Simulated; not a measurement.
# C7H21NSn at 10 levels of theory: results, times and hardware

C7H21NSn has 30 atoms, and is taken here as neutral and with spin multiplicity 1. A run at the CCSD(T)/def2-TZVP level (412 basis functions) finished in 25 s, on one NVIDIA H100 GPU and 4 threads of an AMD EPYC 7R13 (Zen 3).

Neighbour distances: Sn–C 2.15 to 2.16 Å, C–N 1.44 Å, C–H 1.10 to 1.11 Å. No bond of normal length joins C4H12Sn and C3H9N, which come within 2.38 Å. Single points, computed with an electronic-structure code. Settings: core potential. Each one ran with one NVIDIA H100 GPU and 4 threads of an AMD EPYC 7R13 (Zen 3).

| Method | Basis | Energy (hartree) | Dipole (D) | Wall time | Notes |
| --- | --- | --- | --- | --- | --- |
| LDA | def2-TZVPP | −545.06744 | 1.03 | 2.5 s | also forces |
| PBE-D4 | def2-TZVPP | −548.09149 | 1.04 | 2.8 s | also forces |
| B97M-V | def2-TZVPP | −548.55244 | 1.01 | 4.3 s | also forces |
| r²SCAN-D4 | def2-TZVPP | −548.42689 | 1.08 | 3.4 s | also forces |
| B3LYP-D4 | def2-TZVPP | −548.68838 | 1.13 | 2.9 s | also forces |
| PBE0-D4 | def2-TZVPP | −548.16148 | 1.15 | 2.7 s | also forces |
| ωB97M-V | def2-TZVPP | −548.29712 | 1.18 | 5.0 s | also forces |
| PBE-QIDH | def2-TZVPP | −547.90700 | – | 3.9 s |  |
| MP2 | def2-TZVPP | −547.02854 | – | 2.4 s |  |
| CCSD(T) | def2-TZVP (412 functions) | −547.13231 | – | 25 s |  |

No ratio to PBE-D4/def2-TZVPP is drawn for the higher levels, because of different settings or a GPU on a shared host.

Times are wall-clock times, each measured once on a shared host, where other jobs can slow it. Other jobs may have used the GPU too. The times of the program are those of a development build of December 2026. Unless noted, its times include a search for a lower state from other starts. The results hold for the settings shown, and need not be converged.
